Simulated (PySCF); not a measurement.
# Timings for C5H12OSi2: mPW1PW91 and PBE0

C5H12OSi2 (SMILES C=C(C)C1C[SiH2]O[SiH2]1) has 20 atoms, and is taken here as neutral and with spin multiplicity 1. An NMR calculation at the PBE0/pcSseg-1 level (210 basis functions) needed 72 s in PySCF, on 1 thread of an Arm Neoverse N1. Every run below took under five minutes.

Neighbour distances include: Si–O 1.68 Å, Si–C 1.90 to 1.92 Å, C–C 1.34 to 1.55 Å, Si–H 1.49 to 1.50 Å. NMR calculations, computed with PySCF 2.14.0 (with in-house routines). Settings: pcSseg-1 (210 functions); density fitting. Each run used 1 thread of an Arm Neoverse N1.

| Method | Mean C shielding (ppm) | Mean H shielding (ppm) | HOMO–LUMO gap (eV) | Wall time | Notes |
| --- | --- | --- | --- | --- | --- |
| PBE0 | 114.8 | 27.85 | 7.23 | 72 s | continuum solvent, dichloromethane |
| mPW1PW91 | 114.0 | 28.01 | 7.24 | 69 s |  |

No ratio is drawn from the two times, since the runs differ in settings.

Times are wall-clock times, each measured once on a host shared with other jobs, which makes it rough. Results belong to these settings; their convergence is not shown here.
